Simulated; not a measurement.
How long does RPA@PBE take for C4H14Cd2N2?

C4H14Cd2N2 has 22 atoms, and is taken here as neutral and with spin multiplicity 1. A run at the RPA@PBE/def2-TZVP level (350 basis functions) needed 26 s, on 4 threads of an Arm Neoverse V2, building on an earlier run.

Neighbour distances include: Cd–Cd 3.34 Å, Cd–N 2.24 to 2.25 Å, Cd–C 2.15 Å, C–C 1.53 Å. Single points, run with an electronic-structure code. Settings: no search from other starts. Each one ran with 4 threads of an Arm Neoverse V2.

Method     Basis                      Energy (hartree)  Correlation energy (hartree)  HOMO–LUMO gap (eV)  Dipole (D)  Wall time  Notes
PBE-D4     def2-TZVP (350 functions)  −605.65342        –                             3.59                1.03        7.0 s      core potential; started from an earlier run; also forces
r²SCAN-D4  def2-TZVP (350 functions)  −605.95239        –                             4.08                –           13 s       core potential; started from an earlier run
HF         STO-3G (98 functions)      −11088.58557      –                             14.83               –           1.3 s
B3LYP-D4   def2-TZVP (350 functions)  −606.15089        –                             4.94                –           11 s       core potential; started from an earlier run
PBE0-D4    def2-TZVP (350 functions)  −605.66644        –                             5.41                –           14 s       core potential; started from an earlier run
ωB97M-V    def2-TZVP (350 functions)  −605.72103        –                             8.94                –           31 s       core potential; started from an earlier run
MP2        def2-TZVP (350 functions)  −604.50065        −2.17296                      –                   –           15 s       6 frozen orbitals; core potential; started from an earlier run
RPA@PBE    def2-TZVP (350 functions)  −605.43710        −3.21694                      –                   –           26 s       6 frozen orbitals; core potential; started from an earlier run

No ratio to PBE-D4/def2-TZVP is drawn for the higher levels, since the runs differ in settings.

The RPA@PBE/def2-TZVP run was launched with:
    dft run in.yaml --threads 4 --pin off --events-out ev --progress --plain --max-ram 4787MiB

Each time is the wall time of a single run on a host shared with other jobs, which makes it rough. The program was a development build of December 2026, and later builds may differ in speed. Results belong to these settings; their convergence is not shown here.
